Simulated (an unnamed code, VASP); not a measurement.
# What r²SCAN cost for TiCu2P2

The system is a crystal of composition TiCu2P2. A relaxation of cell and atoms at the r²SCAN+rVV10 level (10 atoms, 6×6×6 k mesh) finished in 89 s in the unnamed code, on 4 threads of an Arm Neoverse V1.

Starting cell: 10 atoms, space group I4/mcm, edges of 5.815 Å, angles of 101.7°, 101.7° and 126.6°, 14.11 Å³ per atom. Relaxation of cell and atoms, computed with the unnamed code. Further output: fields on a grid. Settings: plane waves to 500 eV with PAW; a 6×6×6 k mesh; no spin polarisation. r²SCAN+rVV10 took 89 s on 4 threads of an Arm Neoverse V1. Result: relaxed volume 14.45 Å³/atom, no gap.

The cell is the same as at the start above. Single point with forces, stress and fields on a grid, run with VASP 6.6.1. Settings: plane waves to 600 eV with PAW (Cu, P, Ti_sv); a 4×4×4 k mesh; no spin polarisation; PBEsol. Result: no gap, pressure 0.2 GPa, largest force 0.018 eV/Å.

The r²SCAN+rVV10 run was launched with `dft run input.yaml --threads 4 --pin off --max-ram 4608MiB --backend cpu --events-out ev --progress --plain --runs-dir out`.

Times are wall-clock times, each measured once on a host shared with other jobs, which makes it rough. The unnamed code was a development build of December 2026, and later builds may differ in speed. Results belong to these settings; their convergence is not shown here.
